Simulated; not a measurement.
# How long does r²SCAN take for C6H6N2O?

C6H6N2O (SMILES N#CC1(C#N)CCOC1) has 15 atoms, and is taken here as neutral and with spin multiplicity 1. A run at the r²SCAN-D4/def2-SVP level (156 basis functions) needed 6.0 s, on 2 threads of an Intel Xeon at 2.5 GHz (Skylake/Cascade Lake).

Neighbour distances: C–O 1.40 to 1.41 Å, C–N 1.14 Å, C–C 1.45 to 1.57 Å, C–H 1.09 to 1.10 Å. Single points, computed with an electronic-structure code. Each one ran with 2 threads of an Intel Xeon at 2.5 GHz (Skylake/Cascade Lake).

| Method | Basis | Energy (hartree) | HOMO–LUMO gap (eV) | Wall time | Notes |
| --- | --- | --- | --- | --- | --- |
| r²SCAN-D4 | def2-SVP (156 functions) | −416.36243 | 6.01 | 6.0 s | no search from other starts |
| HF | STO-3G (51 functions) | −409.22351 | – | 1.2 s |  |

No ratio is drawn from the two times, since the runs differ in settings.

The r²SCAN-D4/def2-SVP run was launched with `dft run input.yaml --threads 2 --pin off --max-ram 5220MiB --events-out events.jsonl --progress --plain --runs-dir runs`.

Each time is the wall time of a single run on a shared host, where other jobs can slow it. The program was a development build of December 2026, and later builds may differ in speed. Unless noted, its times include a search for a lower state from other starts. Results belong to these settings; their convergence is not shown here.
